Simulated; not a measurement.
# How long does PBE0 take for Li6N3?

Li6N3 has 9 atoms, and is taken here with a charge of −1 and with spin multiplicity 3, which need not be its ground state. A run at the PBE0-D4/def2-TZVPD level (213 basis functions) took 33 s, on 4 threads of an Arm Neoverse V2. Every run below took under a minute.

Neighbour distances: N–N 1.14 Å, Li–N 1.90 to 2.16 Å, Li–Li 2.52 to 2.91 Å. Single points, run with an electronic-structure code. Settings: def2-TZVPD (213 functions); unrestricted; no search from other starts. Hardware for each run: 4 threads of an Arm Neoverse V2.

| Method | Energy (hartree) | Wall time | Notes |
| --- | --- | --- | --- |
| PBE-D4 | −209.25008 | 13 s | started from an earlier run |
| r²SCAN-D4 | −209.44228 | 33 s | started from an earlier run |
| PBE0-D4 | −209.24920 | 33 s |  |

No ratio to PBE-D4 is drawn for r²SCAN-D4 or PBE0-D4, because of different settings or a start from an earlier run. The highest filled level lies above zero in at least one run, where the extra charge is then held only by the finite basis. ⟨S²⟩ of the unrestricted determinant reaches 2.26, against 2.00 for a pure spin state.

The PBE0-D4 run was launched with `dft run in.yaml --threads 4 --pin off --events-out ev --progress --plain --max-ram 3916MiB`.

Each time is the wall time of a single run on a host shared with other jobs, which makes it rough. The program was a development build of December 2026, and later builds may differ in speed. Results belong to these settings; their convergence is not shown here.
